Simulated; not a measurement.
# LaScO3: results and run times by method

The system is a crystal of composition LaScO3. A run at the HSE06 level (15 atoms, 4×4×2 k mesh) needed 2.3 min, on one NVIDIA H100 GPU and 2 threads of an AMD EPYC 7R13 (Zen 3). Every run below took under five minutes.

Cell: 15 atoms, space group Cm, edges of 7.529, 7.529 and 8.710 Å, angles of 101.9°, 101.9° and 26.2°, 14.22 Å³ per atom. Single points with forces, stress and bands on a path, computed with an electronic-structure code. Settings: no spin polarisation. Each one ran with one NVIDIA H100 GPU and 2 threads of an AMD EPYC 7R13 (Zen 3).

| Method | Basis | k mesh | Gap (eV) | Pressure (GPa) | Largest force (eV/Å) | Wall time | Notes |
| --- | --- | --- | --- | --- | --- | --- | --- |
| PBE | PAW, 420 eV | 8×8×4 | 3.37 | 2.0 | 0.118 | 15 s |  |
| r²SCAN | PAW, 500 eV | 8×8×4 | 3.81 | 0.0 | 0.005 | 20 s |  |
| HSE06 | PAW, 420 eV | 4×4×2 | 4.84 | −1.0 | 0.143 | 2.3 min | also fields on a grid |
| PBE0 | PAW, 420 eV | 4×4×2 | 5.59 | −1.0 | 0.137 | 2.1 min | also fields on a grid |

No ratio to PBE is drawn for r²SCAN, HSE06 or PBE0, since the runs differ in settings.

Starting cell: 15 atoms, space group Cm, edges of 7.565, 7.565 and 8.759 Å, angles of 102.3°, 102.3° and 26.4°, 14.49 Å³ per atom. Relaxation of cell and atoms, computed with an electronic-structure code. Further output: fields on a grid. Settings: plane waves to 500 eV with PAW; an 8×8×4 k mesh; no spin polarisation. r²SCAN took 61 s on one NVIDIA H100 GPU and 2 threads of an AMD EPYC 7R13 (Zen 3). Result: relaxed volume 14.22 Å³/atom, gap 3.81 eV.

Times are wall-clock times, each measured once on a host shared with other jobs, which makes it rough. Other jobs may have used the GPU too. The program was a development build of December 2026, and later builds may differ in speed. Gaps are read on the k mesh, which can miss the band edges. The results hold for the settings shown, and need not be converged.
